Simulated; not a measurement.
# BSi2HS at 2 levels of theory: results, times and hardware

BSi2HS (SMILES [SiH]#[Si]B=S) has 5 atoms, and is taken here as neutral and with spin multiplicity 3, which need not be its ground state. A run at the r²SCAN-D4/def2-SVP level (73 basis functions) needed 2.5 s, on 1 thread of an Intel Xeon 6975P-C (Granite Rapids). Every run below took under ten seconds.

Neighbour distances: Si–Si 2.21 Å, B–S 1.65 Å, B–Si 1.87 Å, Si–H 1.52 Å. Single points, computed with an electronic-structure code. Settings: unrestricted. Hardware for each run: 1 thread of an Intel Xeon 6975P-C (Granite Rapids).
- r²SCAN-D4 (def2-SVP, 73 functions; no search from other starts): 2.5 s; energy −1002.10505 hartree
- HF (STO-3G, 33 functions): 0.66 s; energy −989.18972 hartree

No cost ratio is given, since the runs differ in settings. ⟨S²⟩ of the unrestricted determinant reaches 2.26, against 2.00 for a pure spin state.

The r²SCAN-D4/def2-SVP run was launched with `dft run input.yaml --threads 1 --pin off --max-ram 2610MiB --events-out events.jsonl --progress --plain --runs-dir runs`.

Each time is the wall time of a single run on a host shared with other jobs, which makes it rough. The times of the program are those of a development build of December 2026. Unless noted, its times include a search for a lower state from other starts. Results belong to these settings; their convergence is not shown here.
